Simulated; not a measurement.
# C3H10GeOS at 3 levels of theory: results, times and hardware

C3H10GeOS (SMILES COC(C)[S][GeH3]) has 16 atoms, and is taken here as neutral and with spin multiplicity 1. A run at the CCSD(T)/def2-SVP level (156 basis functions) took 49 s, on 4 threads of an Arm Neoverse V1. Every run below took under a minute.

Neighbour distances include: Ge–S 2.22 Å, C–S 1.89 Å, C–O 1.39 to 1.41 Å, C–C 1.51 Å. Single points, run with an electronic-structure code. Each one ran with 4 threads of an Arm Neoverse V1.
- MP2 (def2-TZVPP, 354 functions; 18 frozen orbitals): 11 s; energy −2668.47487 hartree, correlation energy −1.20477 hartree
- CCSD(T) (def2-SVP, 156 functions; 18 frozen orbitals): 49 s; energy −2667.72586 hartree, correlation energy −1.08016 hartree

No cost ratio is given, since the runs differ in settings.

Another geometry was used too. Neighbour distances include: Ge–S 2.21 Å, C–S 1.83 Å, C–O 1.41 Å, C–C 1.52 Å. Single point, computed with an electronic-structure code. Settings: def2-SVP (156 functions); no search from other starts. r²SCAN-D4 took 2.1 s on 4 threads of an Arm Neoverse V1. Result: energy −2670.07309 hartree.

The CCSD(T)/def2-SVP run was launched with `dft run input.yaml --threads 4 --pin off --max-ram 7830MiB --events-out events.jsonl --progress --plain --runs-dir runs`.

Each time is the wall time of a single run on a host shared with other jobs, which makes it rough. The times of the program are those of a development build of December 2026. Unless noted, its times include a search for a lower state from other starts. The results hold for the settings shown, and need not be converged.
